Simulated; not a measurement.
The cost of calculations on CH9GeSSi

CH9GeSSi (SMILES C[SiH]([SH2+])[GeH3]) has 13 atoms, and is taken here with a charge of +1 and with spin multiplicity 1. A run at the r²SCAN-D4/def2-SVP level (127 basis functions) finished in 2.4 s, on 2 threads of an Intel Xeon Platinum 8259CL (Cascade Lake). Every run below took under ten seconds.

Neighbour distances include: Ge–Si 2.37 Å, Si–S 2.48 Å, Si–C 1.89 Å, Ge–H 1.48 to 1.49 Å. Single points, run with an electronic-structure code. Each run used 2 threads of an Intel Xeon Platinum 8259CL (Cascade Lake).

Method     Basis                     Energy (hartree)  HOMO–LUMO gap (eV)  Wall time  Notes
r²SCAN-D4  def2-SVP (127 functions)  −2807.35842       5.63                2.4 s      no search from other starts
HF         STO-3G (50 functions)     −2773.07210       –                   0.46 s

No cost ratio is given, since the runs differ in settings.

The r²SCAN-D4/def2-SVP run was launched with:
    dft run input.yaml --threads 2 --pin off --max-ram 4350MiB --events-out events.jsonl --progress --plain --runs-dir runs

Each time is the wall time of a single run on a shared host, where other jobs can slow it. The program was a development build of December 2026, and later builds may differ in speed. Unless noted, its times include a search for a lower state from other starts. The results hold for the settings shown, and need not be converged.
